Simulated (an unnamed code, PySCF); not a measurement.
# How long does BCCD(T) take for C2H3N?

C2H3N (SMILES [C-]#[N+]C) has 6 atoms, and is taken here as neutral and with spin multiplicity 3, which need not be its ground state. A run at the BCCD(T)/6-31++G** level (72 basis functions) finished in 22 s in the unnamed code, on 4 threads of an Intel Xeon Platinum 8488C (Sapphire Rapids).

Neighbour distances: C–N 1.16 to 1.41 Å, C–H 1.09 Å. Single point, run with the unnamed code. Settings: 6-31++G** (72 functions); unrestricted. BCCD(T) (3 frozen orbitals) took 22 s on 4 threads of an Intel Xeon Platinum 8488C (Sapphire Rapids). Result: energy −132.13648 hartree, correlation energy −0.42580 hartree.

Another geometry was used too. Neighbour distances: C–N 1.16 to 1.42 Å, C–H 1.09 Å. Single point, computed with PySCF 2.14.0. Settings: def2-TZVP (111 functions); unrestricted; density fitting; B3LYP-D4. Result: energy −132.55522 hartree, dipole 1.59 D.

The BCCD(T)/6-31++G** run was launched with `dft run in.yaml --threads 4 --pin off --events-out ev --progress --plain --max-ram 10444MiB`.

Each time is the wall time of a single run on a shared host, where other jobs can slow it. The unnamed code was a development build of December 2026, and later builds may differ in speed. Unless noted, its times include a search for a lower state from other starts. The results hold for the settings shown, and need not be converged.
